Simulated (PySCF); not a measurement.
# C7H12O2 at 2 levels of theory: results, times and hardware

C7H12O2 (SMILES CC1COC(=O)C(C)C1) has 21 atoms, and is taken here as neutral and with spin multiplicity 1. An NMR calculation at the PBE0/pcSseg-1 level (213 basis functions) finished in 64 s in PySCF, on 1 thread of an Arm Neoverse N1.

Neighbour distances: C–O 1.20 to 1.42 Å, C–C 1.52 to 1.53 Å, C–H 1.09 to 1.10 Å. NMR calculation, run with PySCF 2.14.0 (with in-house routines). Settings: pcSseg-1 (213 functions); density fitting. PBE0 took 64 s on 1 thread of an Arm Neoverse N1. Result: mean C shielding 129.7 ppm, mean H shielding 29.82 ppm, HOMO–LUMO gap 7.82 eV.

Another geometry was used too. Neighbour distances: C–O 1.20 to 1.42 Å, C–C 1.53 Å, C–H 1.09 to 1.10 Å. NMR calculation, run with PySCF 2.14.0 (with in-house routines). Settings: pcSseg-1 (213 functions); density fitting; continuum solvent, tetrahydrofuran. revPBE took 55 s on 1 thread of an Arm Neoverse N1. Result: mean C shielding 123.3 ppm, mean H shielding 29.70 ppm, HOMO–LUMO gap 5.34 eV.

Each time is the wall time of a single run on a shared host, where other jobs can slow it. The results hold for the settings shown, and need not be converged.
